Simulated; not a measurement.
# CBF2Ga at 3 levels of theory: results, times and hardware

CBF2Ga (SMILES F[B][C][Ga][F]) has 5 atoms, and is taken here as neutral and with spin multiplicity 3, which need not be its ground state. A run at the CCSD(T)/def2-SVP level (88 basis functions) needed 44 s, on 1 thread of an Arm Neoverse V1. Every run below took under a minute.

Neighbour distances: Ga–F 1.77 Å, Ga–C 1.92 Å, B–F 1.28 Å, B–C 1.38 Å. Single points, run with an electronic-structure code. Settings: unrestricted. Each run used 1 thread of an Arm Neoverse V1.
- MP2 (def2-TZVPP, 172 functions; 13 frozen orbitals): 45 s; energy −2185.67512 hartree, correlation energy −0.89553 hartree
- CCSD(T) (def2-SVP, 88 functions; 13 frozen orbitals): 44 s; energy −2184.95605 hartree, correlation energy −0.75206 hartree

No cost ratio is given, since the runs differ in settings.

Another geometry was used too. Neighbour distances: Ga–F 1.81 Å, Ga–C 2.10 Å, B–F 1.29 Å, B–C 1.39 Å. Single point, computed with an electronic-structure code. Settings: def2-SVP (88 functions); unrestricted; no search from other starts. r²SCAN-D4 took 7.2 s on 1 thread of an Arm Neoverse V1. Result: energy −2186.85854 hartree.

The CCSD(T)/def2-SVP run was launched with `dft run input.yaml --threads 1 --pin off --max-ram 2610MiB --events-out events.jsonl --progress --plain --runs-dir runs`.

Each time is the wall time of a single run on a host shared with other jobs, which makes it rough. The times of the program are those of a development build of December 2026. Unless noted, its times include a search for a lower state from other starts. The results hold for the settings shown, and need not be converged.
